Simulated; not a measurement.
# Rb4BaSe3 at 2 levels of theory: results, times and hardware

The system is a crystal of composition Rb4BaSe3. A run at the r²SCAN level (8 atoms, 6×6×6 k mesh) took 2.0 min, on 1 thread of an Intel Xeon Platinum 8488C (Sapphire Rapids). Every run below took under five minutes.

Cell: 8 atoms, space group Imm2, edges of 9.873 Å, angles of 147.5°, 59.4° and 131.7°, 47.85 Å³ per atom. Single points, computed with an electronic-structure code. Settings: a 6×6×6 k mesh; no spin polarisation. Each one ran with 1 thread of an Intel Xeon Platinum 8488C (Sapphire Rapids).
- PBE (plane waves to 420 eV with PAW; started from an earlier run; also bands on a path): 3.3 min; gap 1.88 eV
- r²SCAN (plane waves to 500 eV with PAW; also forces and stress): 2.0 min; gap 2.24 eV, pressure −0.2 GPa, largest force 0.028 eV/Å

No cost ratio is given, since the runs differ in settings.

The r²SCAN run was launched with `dft run input.yaml --threads 1 --pin off --max-ram 2560MiB --backend cpu --events-out ev --progress --plain --runs-dir out`.

Times are wall-clock times, each measured once on a host shared with other jobs, which makes it rough. The times of the program are those of a development build of December 2026. Gaps are read on the k mesh, which can miss the band edges. The results hold for the settings shown, and need not be converged.
